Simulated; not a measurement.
# The cost of calculations on BSO

BSO has 3 atoms, and is taken here as neutral and with spin multiplicity 6, which need not be its ground state. A run at the CCSDT(Q)/cc-pVDZ level (46 basis functions) took 2.2 min, on 1 thread of an Intel Xeon at 2.5 GHz. Every run below took under five minutes.

Neighbour distances: S–O 1.51 Å, B–S 1.76 Å. Single points, run with an electronic-structure code. Settings: cc-pVDZ (46 functions); unrestricted. Hardware for each run: 1 thread of an Intel Xeon at 2.5 GHz.

| Method | Energy (hartree) | Correlation energy (hartree) | Dipole (D) | Wall time | Notes |
| --- | --- | --- | --- | --- | --- |
| BLYP | −497.90089 | – | – | 2.7 s |  |
| PBE | −497.64483 | – | – | 2.9 s |  |
| B97M-V | −497.80462 | – | – | 13 s |  |
| r²SCAN | −497.86204 | – | 2.26 | 8.0 s | also forces |
| HF | −496.80031 | – | – | 3.7 s |  |
| B3LYP | −497.93127 | – | – | 6.5 s |  |
| PBE0 | −497.67360 | – | 2.31 | 6.0 s | also forces |
| ωB97M-V | −497.85705 | – | 2.33 | 15 s | also forces |
| B2PLYP | −497.68449 | – | – | 5.5 s | 7 frozen orbitals |
| MP2 | −497.09508 | −0.29477 | – | 2.6 s | 7 frozen orbitals |
| RPA@PBE | −497.29708 | −0.53764 | – | 3.7 s | 7 frozen orbitals |
| CCSD(T) | −497.14381 | −0.34350 | – | 29 s | 7 frozen orbitals; also forces |
| CCSDT(Q) | −497.14681 | −0.34649 | – | 2.2 min | 7 frozen orbitals |

No ratio to PBE is drawn for the higher levels, because of different settings or searches for a lower state. CCSDT(Q) lies 3.00 millihartree below CCSD(T). The T1 diagnostic reaches 0.053, so coupled cluster is less dependable here than usual. A busy host probably lengthened several of these runs.

The CCSDT(Q) run was launched with `dft run in.yaml --threads 1 --pin off --events-out ev --progress --plain --max-ram 2393MiB`.

Each time is the wall time of a single run on a host shared with other jobs, which makes it rough. The program was a development build of December 2026, and later builds may differ in speed. Unless noted, its times include a search for a lower state from other starts. The results hold for the settings shown, and need not be converged.
